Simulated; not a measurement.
# C8H18S at 11 levels of theory: results, times and hardware

C8H18S (SMILES CCCCSCCCC) has 27 atoms, and is taken here as neutral and with spin multiplicity 1. A run at the CCSD(T)/def2-TZVPP level (542 basis functions) finished in 2.5 min, on one NVIDIA H100 GPU and 5 threads of an AMD EPYC 7R13 (Zen 3). Every run below took under five minutes.

Neighbour distances: C–S 1.81 Å, C–C 1.52 Å, C–H 1.09 to 1.10 Å. Single points, computed with an electronic-structure code. Each one ran with one NVIDIA H100 GPU and 5 threads of an AMD EPYC 7R13 (Zen 3).

| Method | Basis | Energy (hartree) | Correlation energy (hartree) | HOMO–LUMO gap (eV) | Dipole (D) | Wall time | Notes |
| --- | --- | --- | --- | --- | --- | --- | --- |
| LDA | def2-TZVPP (542 functions) | −709.63897 | – | 4.83 | – | 15 s |  |
| revPBE-D4 | def2-TZVPP (542 functions) | −713.91333 | – | 5.01 | – | 13 s |  |
| B97M-V | def2-TZVPP (542 functions) | −713.93246 | – | 5.40 | – | 17 s |  |
| r²SCAN-D4 | def2-TZVPP (542 functions) | −713.79670 | – | 5.70 | 1.84 | 19 s | also forces |
| HSE06-D4 | def2-TZVPP (542 functions) | −713.47907 | – | 6.17 | – | 16 s |  |
| LC-ωPBE | def2-TZVPP (542 functions) | −713.71911 | – | 11.72 | – | 13 s |  |
| PBE0-D4 | def2-TZVPP (542 functions) | −713.50844 | – | 6.94 | – | 12 s |  |
| PBE-QIDH | def2-TZVPP (542 functions) | −713.36693 | – | – | – | 16 s | 13 frozen orbitals |
| MP2 | def2-QZVPP (1066 functions) | −712.80492 | −1.69094 | – | – | 34 s | 13 frozen orbitals |
| RPA@PBE | def2-TZVPP (542 functions) | −713.67829 | −2.67904 | – | – | 9.0 s | 13 frozen orbitals |
| CCSD(T) | def2-TZVPP (542 functions) | −712.84711 | −1.75931 | – | – | 2.5 min | 13 frozen orbitals |

No ratio to LDA/def2-TZVPP is drawn for the higher levels, because of different settings or a GPU on a shared host.

The CCSD(T)/def2-TZVPP run was launched with `dft run in.yaml --threads 5 --pin off --events-out ev --progress --plain --max-ram 66560MiB --backend cuda --devices 0, --max-vram 37GiB`.

Each time is the wall time of a single run on a shared host, where other jobs can slow it. Other jobs may have used the GPU too. The times of the program are those of a development build of December 2026. Unless noted, its times include a search for a lower state from other starts. Results belong to these settings; their convergence is not shown here.
